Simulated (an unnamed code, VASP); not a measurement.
# Timings for ZrSn2O4: r²SCAN

The system is a crystal of composition ZrSn2O4. A relaxation of cell and atoms at the r²SCAN+rVV10 level (7 atoms, 8×4×4 k mesh) needed 3.2 h in VASP, with 1 MPI rank on an Intel Xeon (Emerald Rapids).

Starting cell: 7 atoms, space group P2/m, edges of 3.170, 6.753 and 6.820 Å, angles of 112.6°, 90° and 118°, 16.58 Å³ per atom. Relaxation of cell and atoms, computed with VASP 6.6.1. Settings: plane waves to 660 eV with PAW (O, Sn_d, Zr_sv); an 8×4×4 k mesh; no spin polarisation. r²SCAN+rVV10 took 3.2 h with 1 MPI rank on an Intel Xeon (Emerald Rapids). Result: relaxed volume 16.44 Å³/atom, no gap.

The time of r²SCAN+rVV10 includes a first relaxation with PBE, which took 37 min.

Starting cell: 7 atoms, space group P-1, edges of 3.221, 5.505 and 6.262 Å, angles of 106.9°, 91.1° and 93.4°, 15.14 Å³ per atom. Relaxation of cell and atoms, run with the unnamed code. Settings: plane waves to 420 eV with PAW; a 6×4×4 k mesh; no spin polarisation; PBEsol. Result: relaxed volume 16.58 Å³/atom, no gap.

Each step of the r²SCAN+rVV10 run was launched with `mpirun -np 1 vasp_std > vasp.out`.

Each time is the wall time of a single run on a host shared with other jobs, which makes it rough. Results belong to these settings; their convergence is not shown here.
